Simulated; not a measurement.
# SiNHO at 3 levels of theory: results, times and hardware

SiNHO (SMILES [N-]=[Si]O) has 4 atoms, and is taken here with a charge of −1 and with spin multiplicity 2. A run at the CCSD(T)/def2-SVPD level (75 basis functions) finished in 24 s, on 1 thread of an Intel Xeon at 2.5 GHz (Skylake/Cascade Lake). Every run below took under a minute.

Neighbour distances: Si–O 1.76 Å, Si–N 1.66 Å, O–H 0.96 Å. Single points, run with an electronic-structure code. Settings: unrestricted. Each one ran with 1 thread of an Intel Xeon at 2.5 GHz (Skylake/Cascade Lake).
- MP2 (def2-TZVPPD, 142 functions; 7 frozen orbitals): 23 s; energy −419.40294 hartree, correlation energy −0.52341 hartree
- CCSD(T) (def2-SVPD, 75 functions; 7 frozen orbitals): 24 s; energy −419.10158 hartree, correlation energy −0.48297 hartree

No cost ratio is given, since the runs differ in settings. ⟨S²⟩ of the unrestricted determinant reaches 0.93, against 0.75 for a pure spin state. The T1 diagnostic reaches 0.045, so coupled cluster is less dependable here than usual.

Another geometry was used too. Neighbour distances: Si–O 1.76 Å, Si–N 1.59 Å, O–H 0.96 Å. Single point, run with an electronic-structure code. Settings: def2-SVPD (75 functions); unrestricted; no search from other starts. r²SCAN-D4 took 4.5 s on 1 thread of an Intel Xeon at 2.5 GHz (Skylake/Cascade Lake). Result: energy −419.77816 hartree.

The CCSD(T)/def2-SVPD run was launched with `dft run input.yaml --threads 1 --pin off --max-ram 2610MiB --events-out events.jsonl --progress --plain --runs-dir runs`.

Times are wall-clock times, each measured once on a host shared with other jobs, which makes it rough. The program was a development build of December 2026, and later builds may differ in speed. Unless noted, its times include a search for a lower state from other starts. Results belong to these settings; their convergence is not shown here.
